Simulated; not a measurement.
# Timings for C2H5ClSi: LDA, CCSD(T) and more

C2H5ClSi (SMILES [SiH3]C=CCl) has 9 atoms, and is taken here as neutral and with spin multiplicity 1. A run at the CCSD(T)/def2-TZVPP level (216 basis functions) finished in 88 s, on 2 threads of an Arm Neoverse V2.

Neighbour distances include: C–Cl 1.72 Å, Si–C 1.86 Å, C–C 1.33 Å, Si–H 1.49 Å. Single points, run with an electronic-structure code. Hardware for each run: 2 threads of an Arm Neoverse V2.

| Method | Basis | Energy (hartree) | Correlation energy (hartree) | HOMO–LUMO gap (eV) | Dipole (D) | Wall time | Notes |
| --- | --- | --- | --- | --- | --- | --- | --- |
| LDA | def2-TZVPP (216 functions) | −825.53430 | – | 4.73 | – | 1.5 s |  |
| BLYP-D4 | def2-TZVPP (216 functions) | −828.90635 | – | 4.79 | – | 2.6 s |  |
| B97M-V | def2-TZVPP (216 functions) | −828.74585 | – | 5.30 | – | 12 s |  |
| r²SCAN-D4 | def2-TZVPP (216 functions) | −828.83114 | – | 5.20 | 0.71 | 6.5 s | also forces |
| HSE06-D4 | def2-TZVPP (216 functions) | −828.54955 | – | 6.13 | – | 4.1 s |  |
| LC-ωPBE | def2-TZVPP (216 functions) | −828.66298 | – | 11.85 | – | 3.2 s |  |
| PBE0-D4 | def2-TZVPP (216 functions) | −828.56915 | – | 6.91 | – | 3.8 s |  |
| PBE-QIDH | def2-TZVPP (216 functions) | −828.38153 | – | – | – | 6.5 s | 12 frozen orbitals |
| MP2 | def2-QZVPP (404 functions) | −827.81947 | −0.68776 | – | – | 23 s | 12 frozen orbitals |
| RPA@PBE | def2-TZVPP (216 functions) | −828.15739 | −1.10092 | – | – | 6.0 s | 12 frozen orbitals |
| CCSD(T) | def2-TZVPP (216 functions) | −827.82580 | −0.71940 | – | – | 88 s | 12 frozen orbitals |

On like hardware and at like settings, PBE-QIDH/def2-TZVPP took about 4.3 times as long as LDA/def2-TZVPP, RPA@PBE/def2-TZVPP about 4.0 times and CCSD(T)/def2-TZVPP about 58 times. No ratio to LDA/def2-TZVPP is drawn for r²SCAN-D4/def2-TZVPP or MP2/def2-QZVPP, since the runs differ in settings.

The CCSD(T)/def2-TZVPP run was launched with `dft run in.yaml --threads 2 --pin off --events-out ev --progress --plain --max-ram 4352MiB`.

Each time is the wall time of a single run on a host shared with other jobs, which makes it rough. The times of the program are those of a development build of December 2026. Unless noted, its times include a search for a lower state from other starts. Results belong to these settings; their convergence is not shown here.
